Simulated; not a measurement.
# C4H8OSi at 3 levels of theory: results, times and hardware

C4H8OSi (SMILES C#CC[SiH](C)O) has 14 atoms, and is taken here as neutral and with spin multiplicity 1. A run at the CCSD(T)/def2-SVP level (128 basis functions) took 20 s, on 2 threads of an Intel Xeon Platinum 8259CL (Cascade Lake).

Neighbour distances include: Si–O 1.68 Å, Si–C 1.87 to 1.92 Å, C–C 1.23 to 1.45 Å, Si–H 1.51 Å. Single points, computed with an electronic-structure code. Each one ran with 2 threads of an Intel Xeon Platinum 8259CL (Cascade Lake).
- MP2 (def2-TZVPP, 309 functions; 10 frozen orbitals): 14 s; energy −521.05050 hartree, correlation energy −1.01958 hartree
- CCSD(T) (def2-SVP, 128 functions; 10 frozen orbitals): 20 s; energy −520.56246 hartree, correlation energy −0.90854 hartree

No ratio is drawn from the two times, since the runs differ in settings.

Another geometry was used too. Neighbour distances include: Si–O 1.63 Å, Si–C 1.90 to 1.91 Å, C–C 1.20 to 1.44 Å, Si–H 1.47 Å. Single point, computed with an electronic-structure code. Settings: def2-SVP (128 functions); no search from other starts. r²SCAN-D4 took 2.5 s on 2 threads of an Intel Xeon Platinum 8259CL (Cascade Lake). Result: energy −521.51411 hartree, HOMO–LUMO gap 6.89 eV.

The CCSD(T)/def2-SVP run was launched with `dft run input.yaml --threads 2 --pin off --max-ram 5220MiB --events-out events.jsonl --progress --plain --runs-dir runs`.

Each time is the wall time of a single run on a shared host, where other jobs can slow it. The program was a development build of December 2026, and later builds may differ in speed. Unless noted, its times include a search for a lower state from other starts. Results belong to these settings; their convergence is not shown here.
